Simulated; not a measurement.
# C9H20: results and run times by method

C9H20 (SMILES CC(C)(C)CC(C)(C)C) has 29 atoms, and is taken here as neutral and with spin multiplicity 1. A run at the CCSD(T)/def2-TZVPP level (559 basis functions) needed 1.7 min, on one NVIDIA H100 GPU and 4 threads of an AMD EPYC 7R13 (Zen 3). Every run below took under five minutes.

Neighbour distances: C–C 1.53 to 1.54 Å, C–H 1.09 to 1.10 Å. Single points, computed with an electronic-structure code. Hardware for each run: one NVIDIA H100 GPU and 4 threads of an AMD EPYC 7R13 (Zen 3).

| Method | Basis | Energy (hartree) | Correlation energy (hartree) | HOMO–LUMO gap (eV) | Wall time | Notes |
| --- | --- | --- | --- | --- | --- | --- |
| LDA | def2-TZVPP (559 functions) | −351.75357 | – | 6.89 | 4.8 s |  |
| BLYP-D4 | def2-TZVPP (559 functions) | −354.95894 | – | 6.97 | 5.5 s |  |
| B97M-V | def2-TZVPP (559 functions) | −355.16278 | – | 7.48 | 6.5 s |  |
| r²SCAN-D4 | def2-TZVPP (559 functions) | −354.92202 | – | 7.88 | 6.5 s | also forces |
| HSE06-D4 | def2-TZVPP (559 functions) | −354.69372 | – | 8.34 | 4.0 s |  |
| PBE0-D4 | def2-TZVPP (559 functions) | −354.71898 | – | 9.11 | 6.0 s |  |
| r²SCAN0-D4 | def2-TZVPP (559 functions) | −354.90108 | – | 9.65 | 4.4 s |  |
| B2PLYP | def2-TZVPP (559 functions) | −354.78864 | – | – | 7.0 s | 9 frozen orbitals |
| MP2 | def2-QZVPP (1113 functions) | −354.30880 | −1.70808 | – | 23 s | 9 frozen orbitals |
| RPA@PBE | def2-TZVPP (559 functions) | −355.20882 | −2.70884 | – | 9.0 s | 9 frozen orbitals |
| CCSD(T) | def2-TZVPP (559 functions) | −354.35989 | −1.77572 | – | 1.7 min | 9 frozen orbitals |

No ratio to LDA/def2-TZVPP is drawn for the higher levels, because of different settings or a GPU on a shared host.

The CCSD(T)/def2-TZVPP run was launched with `dft run in.yaml --threads 4 --pin off --events-out ev --progress --plain --max-ram 66560MiB --backend cuda --devices 0, --max-vram 37GiB`.

Times are wall-clock times, each measured once on a host shared with other jobs, which makes it rough. Other jobs may have used the GPU too. The program was a development build of December 2026, and later builds may differ in speed. Unless noted, its times include a search for a lower state from other starts. Results belong to these settings; their convergence is not shown here.
